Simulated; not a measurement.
# TaHClF5 at 2 levels of theory: results, times and hardware

TaHClF5 has 8 atoms, and is taken here as neutral and with spin multiplicity 1. A geometry optimisation at the BHLYP/def2-SVP level (125 basis functions) finished in 37 s, on 4 threads of an Arm Neoverse V1.

Neighbour distances at the start: Ta–Cl 2.43 Å, Ta–F 1.83 to 1.87 Å, F–H 0.92 Å. No bond of normal length joins TaClF4 and HF, which come within 2.57 Å. Geometry optimisation, computed with an electronic-structure code. Settings: def2-SVP (125 functions); core potential. BHLYP took 37 s on 4 threads of an Arm Neoverse V1. Result: energy −1016.53062 hartree, dipole 2.43 D.

Neighbour distances at the start: Ta–Cl 2.45 Å, Ta–F 1.87 to 1.89 Å, F–H 0.94 Å. No bond of normal length joins TaClF4 and HF, which come within 2.57 Å. Geometry optimisation, run with an electronic-structure code. Settings: def2-SVP (125 functions); core potential. BLYP-D4 took 30 s on 4 threads of an Arm Neoverse N1. Result: energy −1016.81998 hartree, dipole 1.66 D.

The BHLYP run was launched with `dft run input.yaml --threads 4 --pin off --max-ram 5120MiB --backend cpu --events-out ev --progress --plain --runs-dir out`.

Times are wall-clock times, each measured once on a host shared with other jobs, which makes it rough. The program was a development build of December 2026, and later builds may differ in speed. Unless noted, its times include a search for a lower state from other starts. Results belong to these settings; their convergence is not shown here.
